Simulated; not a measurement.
# The cost of calculations on C2H10BNSi

C2H10BNSi (SMILES CBN[SiH2]C) has 15 atoms, and is taken here as neutral and with spin multiplicity 1. A run at the CCSD(T)/def2-TZVPP level (306 basis functions) needed 13 min, on 4 threads of an Arm Neoverse V2.

Neighbour distances include: Si–N 1.75 Å, Si–C 1.86 Å, B–N 1.41 Å, B–C 1.57 Å. Single points, run with an electronic-structure code. Each run used 4 threads of an Arm Neoverse V2.

| Method | Basis | Energy (hartree) | Correlation energy (hartree) | HOMO–LUMO gap (eV) | Dipole (D) | Wall time | Notes |
| --- | --- | --- | --- | --- | --- | --- | --- |
| BLYP-D4 | def2-TZVPP (306 functions) | −451.40489 | – | 6.10 | – | 2.4 s |  |
| revPBE-D4 | def2-TZVPP (306 functions) | −451.39191 | – | 6.14 | – | 2.4 s |  |
| B97M-V | def2-TZVPP (306 functions) | −451.40989 | – | 6.75 | – | 10 s |  |
| r²SCAN-D4 | def2-TZVPP (306 functions) | −451.35119 | – | 6.73 | 1.03 | 5.0 s | also forces |
| BHLYP-D4 | def2-TZVPP (306 functions) | −451.39692 | – | 10.49 | – | 3.3 s |  |
| HSE06-D4 | def2-TZVPP (306 functions) | −451.14061 | – | 7.54 | – | 3.4 s |  |
| PBE0-D4 | def2-TZVPP (306 functions) | −451.15835 | – | 8.33 | – | 3.1 s |  |
| B2PLYP | def2-TZVPP (306 functions) | −451.20477 | – | – | – | 6.0 s | 9 frozen orbitals |
| MP2 | def2-QZVPP (598 functions) | −450.65178 | −0.85018 | – | – | 33 s | 9 frozen orbitals |
| RPA@PBE | def2-TZVPP (306 functions) | −451.11654 | −1.38653 | – | – | 7.0 s | 9 frozen orbitals |
| CCSD(T) | def2-TZVPP (306 functions) | −450.67446 | −0.88999 | – | – | 13 min | 9 frozen orbitals |

On like hardware and at like settings, B2PLYP/def2-TZVPP took about 2.6 times as long as BLYP-D4/def2-TZVPP, RPA@PBE/def2-TZVPP about 3.0 times and CCSD(T)/def2-TZVPP about 320 times. No ratio to BLYP-D4/def2-TZVPP is drawn for r²SCAN-D4/def2-TZVPP or MP2/def2-QZVPP, since the runs differ in settings.

Times are wall-clock times, each measured once on a host shared with other jobs, which makes it rough. The program was a development build of December 2026, and later builds may differ in speed. Unless noted, its times include a search for a lower state from other starts. Results belong to these settings; their convergence is not shown here.
